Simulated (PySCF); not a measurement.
# Timings for C2H2FO3S: OLYP and PBE0

C2H2FO3S (SMILES C=C(F)S(=O)(=O)[O-]) has 9 atoms, and is taken here with a charge of −1 and with spin multiplicity 1. An NMR calculation at the PBE0/pcSseg-1 level (136 basis functions) needed 12 s in PySCF, on 1 thread of an Arm Neoverse V1. Every run below took under a minute.

Neighbour distances include: S–O 1.46 Å, C–S 1.83 Å, C–F 1.35 Å, C–C 1.31 Å. NMR calculations with field gradients, computed with PySCF 2.14.0 (with in-house routines). Settings: pcSseg-1 (136 functions); density fitting. Each run used 1 thread of an Arm Neoverse V1.
- OLYP (continuum solvent, chloroform; also a triplet excitation): 11 s; mean C shielding 53.1 ppm, mean H shielding 26.83 ppm, HOMO–LUMO gap 4.65 eV
- PBE0: 12 s; mean C shielding 50.3 ppm, mean H shielding 27.08 ppm, HOMO–LUMO gap 6.57 eV

No ratio is drawn from the two times, since the runs differ in settings.

Times are wall-clock times, each measured once on a shared host, where other jobs can slow it. The results hold for the settings shown, and need not be converged.
